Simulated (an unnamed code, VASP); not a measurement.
The cost of calculations on Be16Se3S13

The system is a periodic cell of composition Be16Se3S13. A run at the HSE06 level (64 atoms, 1×1×1 shifted k mesh) took 15 s in the unnamed code, on one NVIDIA GB300 GPU and 8 threads of an Arm Neoverse V2.

Cell: 64 atoms, space group P1, edges of 9.785 Å, angles of 90°, 14.64 Å³ per atom. Single point with forces, populations and analysis of states, run with the unnamed code. Settings: plane waves to 420 eV with PAW; a 1×1×1 shifted k mesh; no spin polarisation; symmetry off. HSE06 took 15 s on one NVIDIA GB300 GPU and 8 threads of an Arm Neoverse V2. Result: largest force 0.034 eV/Å.

At one k point in this cell, the results of HSE06 may be off.

The cell is the same as above. Single point with forces and stress, computed with VASP 6.6.1. Settings: plane waves to 500 eV with PAW (Be, S, Se); a 1×1×1 shifted k mesh; no spin polarisation; symmetry off. PBEsol result: gap 3.48 eV, pressure 0.2 GPa, largest force 0.025 eV/Å.

The HSE06 run was launched with:
    dft run in.yaml --threads 8 --pin off --max-ram 118750MiB --runs-dir r --events-out ev --progress --plain --backend cuda --devices 0,

Times are wall-clock times, each measured once on a shared host, where other jobs can slow it. Other jobs may have used the GPU too. The unnamed code was a development build of December 2026, and later builds may differ in speed. Gaps are read on the k mesh, which can miss the band edges. Results belong to these settings; their convergence is not shown here.
